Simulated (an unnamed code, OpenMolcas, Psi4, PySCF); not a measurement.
# How long does CCSD(T) take for NOF?

NOF has 3 atoms, and is taken here with a charge of +1 and with spin multiplicity 2. A run at the CCSD(T)/def2-TZVPP level (93 basis functions) needed 34 s in the unnamed code, on 1 thread of an Arm Neoverse V2.

Neighbour distances: N–F 1.48 Å, N–O 1.13 Å. Single points, run with the unnamed code. Settings: unrestricted.

| Method | Basis | Energy (hartree) | Correlation energy (hartree) | Wall time | Hardware | Notes |
| --- | --- | --- | --- | --- | --- | --- |
| PBE | def2-TZVPP (93 functions) | −229.13559 | – | 9.3 s | 1 thread, Arm Neoverse V2 |  |
| SVWN5 | def2-TZVPP (93 functions) | −227.75689 | – | 4.8 s | 1 thread, Arm Neoverse V2 |  |
| r²SCAN | def2-TZVPP (93 functions) | −229.24229 | – | 9.0 s | 1 thread, Arm Neoverse V2 |  |
| HF | def2-TZVPP (93 functions) | −228.29271 | – | 4.2 s | 1 thread, Arm Neoverse V2 |  |
| B3LYP | def2-TZVPP (93 functions) | −229.33462 | – | 6.3 s | 1 thread, Arm Neoverse V2 |  |
| PBE0 | def2-TZVPP (93 functions) | −229.10486 | – | 6.3 s | 1 thread, Arm Neoverse V2 |  |
| ωB97M-V | def2-TZVPP (93 functions) | −229.28432 | – | 42 s | 1 thread, Arm Neoverse V2 |  |
| PBE-QIDH | def2-TZVPP (93 functions) | −229.05695 | – | 11 s | 1 thread, Arm Neoverse V2 | 3 frozen orbitals |
| MP2 | def2-TZVPP (93 functions) | −228.89966 | −0.60695 | 5.7 s | 1 thread, Arm Neoverse V2 | 3 frozen orbitals |
| RPA@PBE | def2-TZVPP (93 functions) | −229.23256 | −1.01637 | 16 s | 1 thread, Arm Neoverse V2 | 3 frozen orbitals |
| CCSD(T) | def2-TZVPP (93 functions) | −228.96586 | −0.67314 | 34 s | 1 thread, Arm Neoverse V2 | 3 frozen orbitals |
| CCSDT | STO-3G (15 functions) | −225.36722 | −0.18974 | 1.6 s | 1 thread, Intel Xeon Platinum 8488C (Sapphire Rapids) | 3 frozen orbitals |
| CCSDT(Q) | STO-3G (15 functions) | −225.36923 | −0.19174 | 6.3 s | 1 thread, Intel Xeon Platinum 8488C (Sapphire Rapids) | 3 frozen orbitals |
| full CI | STO-3G (15 functions) | −225.36920 | – | 1.2 s | 1 thread, Intel Xeon Platinum 8488C (Sapphire Rapids) | 3 frozen orbitals |

No ratio to PBE/def2-TZVPP is drawn for the higher levels, because of different hardware or settings or searches for a lower state. ⟨S²⟩ of the unrestricted determinant reaches 1.03, against 0.75 for a pure spin state. MP2/def2-TZVPP gives 90 % of the correlation energy of CCSD(T)/def2-TZVPP. The T1 diagnostic reaches 0.069, so coupled cluster is less dependable here than usual.

The geometry is the same as above. Single points, run with Psi4 1.11. Settings: def2-TZVPP (93 functions); unrestricted.

| Method | Energy (hartree) | Correlation energy (hartree) | Hardware | Notes |
| --- | --- | --- | --- | --- |
| PBE | −229.13559 | – | 1 thread, Intel Xeon at 2.5 GHz (Skylake/Cascade Lake) | also forces |
| r²SCAN | −229.24228 | – | 1 thread, Intel Xeon at 2.5 GHz (Skylake/Cascade Lake) |  |
| HF | −228.29271 | – | 1 thread, Intel Xeon at 2.5 GHz (Skylake/Cascade Lake) |  |
| HSE06 | −229.12604 | – | 1 thread, Intel Xeon Platinum 8259CL (Cascade Lake) | also forces |
| B2PLYP | −229.20213 | – | 1 thread, Intel Xeon at 2.5 GHz (Skylake/Cascade Lake) | 3 frozen orbitals; density fitting for correlation |
| MP2 | −228.89966 | −0.60695 | 1 thread, Intel Xeon at 2.5 GHz (Skylake/Cascade Lake) | 3 frozen orbitals |
| MP3 | −228.90323 | −0.61052 | 1 thread, Intel Xeon at 2.5 GHz (Skylake/Cascade Lake) | 3 frozen orbitals |
| CCSD | −228.93597 | −0.64325 | 1 thread, Intel Xeon at 2.5 GHz (Skylake/Cascade Lake) | 3 frozen orbitals |

⟨S²⟩ of the unrestricted determinant reaches 1.02, against 0.75 for a pure spin state. MP2 gives 94 % of the correlation energy of CCSD. The T1 diagnostic reaches 0.074, so coupled cluster is less dependable here than usual.

The geometry is the same as above. Single points, run with PySCF 2.14.0. Settings: STO-6G (15 functions); unrestricted. Each run used 1 thread of an Arm Neoverse V1.

| Method | Energy (hartree) | Correlation energy (hartree) | Notes |
| --- | --- | --- | --- |
| PBE | −228.08966 | – |  |
| r²SCAN | −228.24224 | – |  |
| B3LYP | −228.27253 | – |  |
| B2PLYP | −228.02900 | – | 3 frozen orbitals |
| MP2 | −227.45955 | −0.13476 | 3 frozen orbitals |
| CISD | −227.48940 | −0.16461 | 3 frozen orbitals |
| CCSD(T) | −227.51207 | −0.18728 | 3 frozen orbitals |
| CCSDT | −227.51573 | −0.19094 | 3 frozen orbitals |

⟨S²⟩ of the unrestricted determinant reaches 1.05, against 0.75 for a pure spin state. CCSDT lies 3.66 millihartree below CCSD(T). The T1 diagnostic reaches 0.071, so coupled cluster is less dependable here than usual.

The geometry is the same as above. Single points, computed with OpenMolcas 26.06. Settings: def2-TZVPP (93 functions); unrestricted. Each run used 1 thread of an Arm Neoverse V1.

| Method | Energy (hartree) |
| --- | --- |
| PBE | −229.13559 |
| r²SCAN | −229.24229 |
| HF | −228.29271 |
| PBE0 | −229.10486 |

⟨S²⟩ of the unrestricted determinant reaches 1.02, against 0.75 for a pure spin state.

The CCSD(T)/def2-TZVPP run was launched with `dft run job.yaml --threads 1 --pin off --max-ram 3480MiB --events-out events.jsonl --progress --plain --runs-dir runs`.

Each time is the wall time of a single run on a shared host, where other jobs can slow it. The unnamed code was a development build of December 2026, and later builds may differ in speed. Unless noted, its times include a search for a lower state from other starts. Results belong to these settings; their convergence is not shown here.
